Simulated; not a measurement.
# The cost of calculations on CHFO3Si

CHFO3Si (SMILES O=C1O[Si]1(O)F) has 7 atoms, and is taken here as neutral and with spin multiplicity 1. A run at the CCSD(T)/def2-TZVPP level (211 basis functions) finished in 24 s, on 4 threads of an Intel Xeon 6975P-C (Granite Rapids). Every run below took under a minute.

Neighbour distances include: Si–F 1.58 Å, Si–O 1.61 to 1.65 Å, Si–C 1.80 Å, C–O 1.17 to 1.44 Å. Single points, computed with an electronic-structure code. Each run used 4 threads of an Intel Xeon 6975P-C (Granite Rapids).

| Method | Basis | Energy (hartree) | Correlation energy (hartree) | HOMO–LUMO gap (eV) | Dipole (D) | Wall time | Notes |
| --- | --- | --- | --- | --- | --- | --- | --- |
| LDA | def2-TZVPP (211 functions) | −650.29571 | – | 4.23 | – | 0.55 s |  |
| BLYP-D4 | def2-TZVPP (211 functions) | −653.98079 | – | 4.34 | – | 0.80 s |  |
| B97M-V | def2-TZVPP (211 functions) | −653.83134 | – | 4.89 | – | 2.5 s |  |
| r²SCAN-D4 | def2-TZVPP (211 functions) | −653.81907 | – | 4.74 | 4.31 | 1.7 s | also forces |
| BHLYP-D4 | def2-TZVPP (211 functions) | −653.84089 | – | 9.31 | – | 1.2 s |  |
| HSE06-D4 | def2-TZVPP (211 functions) | −653.48927 | – | 5.99 | – | 1.3 s |  |
| PBE0-D4 | def2-TZVPP (211 functions) | −653.51109 | – | 6.78 | – | 1.1 s |  |
| PBE-QIDH | def2-TZVPP (211 functions) | −653.37231 | – | – | – | 2.1 s | 10 frozen orbitals |
| MP2 | def2-QZVPP (385 functions) | −653.03150 | −1.30697 | – | – | 7.0 s | 10 frozen orbitals |
| RPA@PBE | def2-TZVPP (211 functions) | −653.42754 | −1.81164 | – | – | 2.5 s | 10 frozen orbitals |
| CCSD(T) | def2-TZVPP (211 functions) | −652.95184 | −1.25369 | – | – | 24 s | 10 frozen orbitals |

On like hardware and at like settings, PBE-QIDH/def2-TZVPP took about 0.88 times as long as B97M-V/def2-TZVPP, RPA@PBE/def2-TZVPP about as long and CCSD(T)/def2-TZVPP about 9.8 times. A ratio under one can come from fewer iterations or a quieter host. No ratio to B97M-V/def2-TZVPP is drawn for MP2/def2-QZVPP, since the runs differ in settings.

The CCSD(T)/def2-TZVPP run was launched with `dft run in.yaml --threads 4 --pin off --events-out ev --progress --plain --max-ram 10444MiB`.

Each time is the wall time of a single run on a host shared with other jobs, which makes it rough. The program was a development build of December 2026, and later builds may differ in speed. Unless noted, its times include a search for a lower state from other starts. The results hold for the settings shown, and need not be converged.
